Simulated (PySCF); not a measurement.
# What CAM-B3LYP and PBE0 cost for C5H6BrF3

C5H6BrF3 (SMILES FC(F)(F)C1CCC1Br) has 15 atoms, and is taken here as neutral and with spin multiplicity 1. An NMR calculation at the PBE0/pcSseg-1 level (207 basis functions) needed 92 s in PySCF, on 1 thread of an Intel Xeon at 2.5 GHz. Every run below took under five minutes.

Neighbour distances: C–Br 1.93 Å, C–F 1.33 to 1.34 Å, C–C 1.51 to 1.55 Å, C–H 1.10 Å. TDDFT calculation with polarisability, run with PySCF 2.14.0 (with in-house routines). Settings: def2-SVPD (258 functions); density fitting; continuum solvent, tetrahydrofuran. CAM-B3LYP (6 singlets) took 2.8 min on 1 thread of an Intel Xeon at 2.5 GHz. Result: lowest singlet excitation 6.31 eV, HOMO–LUMO gap 10.16 eV.

The geometry is the same as above. NMR calculation, run with PySCF 2.14.0 (with in-house routines). Settings: pcSseg-1 (207 functions); density fitting; continuum solvent, water. PBE0 took 92 s on 1 thread of an Intel Xeon at 2.5 GHz. Result: mean C shielding 126.6 ppm, mean H shielding 28.38 ppm, HOMO–LUMO gap 8.16 eV.

Each time is the wall time of a single run on a shared host, where other jobs can slow it. The results hold for the settings shown, and need not be converged.
